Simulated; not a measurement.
# CH6OSi2 at 2 levels of theory: results, times and hardware

CH6OSi2 has 10 atoms, and is taken here as neutral and with spin multiplicity 3, which need not be its ground state. A run at the PBE0/def2-TZVPD level (217 basis functions) took 23 s, on 2 threads of an Intel Xeon Platinum 8259CL (Cascade Lake). Every run below took under a minute.

Neighbour distances include: Si–Si 2.55 Å, Si–O 1.72 Å, Si–C 1.92 Å, Si–H 1.50 Å. Single point, run with an electronic-structure code. Settings: def2-TZVPD (217 functions); unrestricted. PBE0 took 23 s on 2 threads of an Intel Xeon Platinum 8259CL (Cascade Lake). Result: energy −695.47369 hartree.

Another geometry was used too. Neighbour distances include: Si–Si 2.56 Å, Si–O 1.67 Å, Si–C 1.92 Å, Si–H 1.45 to 1.46 Å. Single point, computed with an electronic-structure code. Settings: def2-SVP (94 functions); unrestricted; no search from other starts. r²SCAN-D4 took 4.8 s on 2 threads of an Intel Xeon Platinum 8259CL (Cascade Lake). Result: energy −695.37819 hartree.

The PBE0/def2-TZVPD run was launched with `dft run input.yaml --threads 2 --pin off --max-ram 4350MiB --events-out events.jsonl --progress --plain --runs-dir runs`.

Times are wall-clock times, each measured once on a host shared with other jobs, which makes it rough. The times of the program are those of a development build of December 2026. Unless noted, its times include a search for a lower state from other starts. The results hold for the settings shown, and need not be converged.
